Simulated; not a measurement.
# C3H3Si: results and run times by method

C3H3Si (SMILES [CH][C]C[Si]) has 7 atoms, and is taken here as neutral and with spin multiplicity 2. A run at the r²SCAN-D4/def2-SVP level (75 basis functions) finished in 6.6 s, on 2 threads of an Intel Xeon at 2.5 GHz (Skylake/Cascade Lake).

Neighbour distances: Si–C 1.98 Å, C–C 1.20 to 1.44 Å, C–H 1.05 to 1.10 Å. Single points, computed with an electronic-structure code. Settings: unrestricted. Each run used 2 threads of an Intel Xeon at 2.5 GHz (Skylake/Cascade Lake).
- r²SCAN-D4 (def2-SVP, 75 functions; no search from other starts): 6.6 s; energy −405.16987 hartree
- HF (STO-3G, 27 functions): 1.5 s; energy −399.38383 hartree

No ratio is drawn from the two times, since the runs differ in settings.

The r²SCAN-D4/def2-SVP run was launched with `dft run input.yaml --threads 2 --pin off --max-ram 4350MiB --events-out events.jsonl --progress --plain --runs-dir runs`.

Each time is the wall time of a single run on a host shared with other jobs, which makes it rough. The program was a development build of December 2026, and later builds may differ in speed. Unless noted, its times include a search for a lower state from other starts. The results hold for the settings shown, and need not be converged.
